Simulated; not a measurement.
# WH7OF at 2 levels of theory: results, times and hardware

WH7OF has 10 atoms, and is taken here as neutral and with spin multiplicity 1. A geometry optimisation at the PBE0/def2-SVP level (95 basis functions) finished in 68 s, on 2 threads of an AMD EPYC 7R43 (Zen 3). Every run below took under five minutes.

Neighbour distances at the start: W–O 1.95 Å, W–H 1.66 to 1.72 Å, F–H 0.93 Å, O–H 0.97 Å. No bond of normal length joins WH6O and HF, which come within 2.21 Å. Geometry optimisation, run with an electronic-structure code. Settings: def2-SVP (95 functions); core potential. PBE0 took 68 s on 2 threads of an AMD EPYC 7R43 (Zen 3). Result: energy −245.97118 hartree, dipole 2.78 D.

Neighbour distances at the start: W–O 1.86 Å, W–H 1.70 to 1.72 Å, F–H 0.94 Å, O–H 0.98 Å. No bond of normal length joins WH6O and HF, which come within 1.86 Å. Geometry optimisation, computed with an electronic-structure code. Settings: def2-SVP (95 functions); core potential. BLYP took 47 s on 2 threads of an Arm Neoverse V1. Result: energy −246.13542 hartree, dipole 3.06 D.

The PBE0 run was launched with `dft run input.yaml --threads 2 --pin off --max-ram 3072MiB --backend cpu --events-out ev --progress --plain --runs-dir out`.

Times are wall-clock times, each measured once on a host shared with other jobs, which makes it rough. The program was a development build of December 2026, and later builds may differ in speed. Unless noted, its times include a search for a lower state from other starts. The results hold for the settings shown, and need not be converged.
